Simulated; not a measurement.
# C4H2 at 8 levels of theory: results, times and hardware

C4H2 (SMILES [C]=C=C=C) has 6 atoms, and is taken here as neutral and with spin multiplicity 1. A geometry optimisation at the MP2/def2-TZVPP level (152 basis functions) needed 57 s, on 2 threads of an Intel Xeon at 2.5 GHz (Skylake/Cascade Lake). Every run below took under ten minutes.

Neighbour distances at the start: C–C 1.30 to 1.31 Å, C–H 1.10 Å. Geometry optimisations, run with an electronic-structure code.

| Method | Basis | Energy (hartree) | Dipole (D) | Wall time | Hardware | Notes |
| --- | --- | --- | --- | --- | --- | --- |
| PBE-D4 | def2-SVP (66 functions) | −153.11033 | 4.52 | 7.4 s | 2 threads, Intel Xeon at 2.5 GHz (Skylake/Cascade Lake) |  |
| r²SCAN-D4 | def2-TZVPP (152 functions) | −153.38133 | 4.71 | 41 s | 4 threads, Intel Xeon at 2.5 GHz (Skylake/Cascade Lake) |  |
| HF | 6-31G* (64 functions) | −152.43280 | 4.34 | 12 s | 2 threads, Intel Xeon at 2.5 GHz (Skylake/Cascade Lake) |  |
| B3LYP-D4 | def2-TZVPP (152 functions) | −153.48885 | 4.60 | 47 s | 4 threads, Intel Xeon at 2.5 GHz (Skylake/Cascade Lake) |  |
| PBE0-D4 | def2-TZVPP (152 functions) | −153.27953 | 4.63 | 34 s | 2 threads, Intel Xeon at 2.5 GHz (Skylake/Cascade Lake) |  |
| B2PLYP | def2-TZVPP (152 functions) | −153.34110 | – | 89 s | 4 threads, Intel Xeon at 2.5 GHz (Skylake/Cascade Lake) | 4 frozen orbitals |

No ratio to PBE-D4/def2-SVP is drawn for the higher levels, since the runs differ in hardware or settings.

Neighbour distances at the start: C–C 1.28 to 1.30 Å, C–H 1.08 Å. Geometry optimisations, computed with an electronic-structure code.

| Method | Basis | Energy (hartree) | Correlation energy (hartree) | Wall time | Hardware | Notes |
| --- | --- | --- | --- | --- | --- | --- |
| MP2 | def2-TZVPP (152 functions) | −153.06784 | −0.57801 | 57 s | 2 threads, Intel Xeon at 2.5 GHz (Skylake/Cascade Lake) | 4 frozen orbitals |
| CCSD(T) | cc-pV(T+d)Z | −153.12470 | −0.64069 | 5.7 min | 8 threads, AMD EPYC (Zen 3) | 4 frozen orbitals |

No ratio is drawn from the two times, since the runs differ in hardware and settings.

The MP2/def2-TZVPP run was launched with `dft run input.yaml --threads 2 --pin off --max-ram 5120MiB --backend cpu --events-out ev --progress --plain --runs-dir out`.

Times are wall-clock times, each measured once on a shared host, where other jobs can slow it. The times of the program are those of a development build of December 2026. Unless noted, its times include a search for a lower state from other starts. The results hold for the settings shown, and need not be converged.
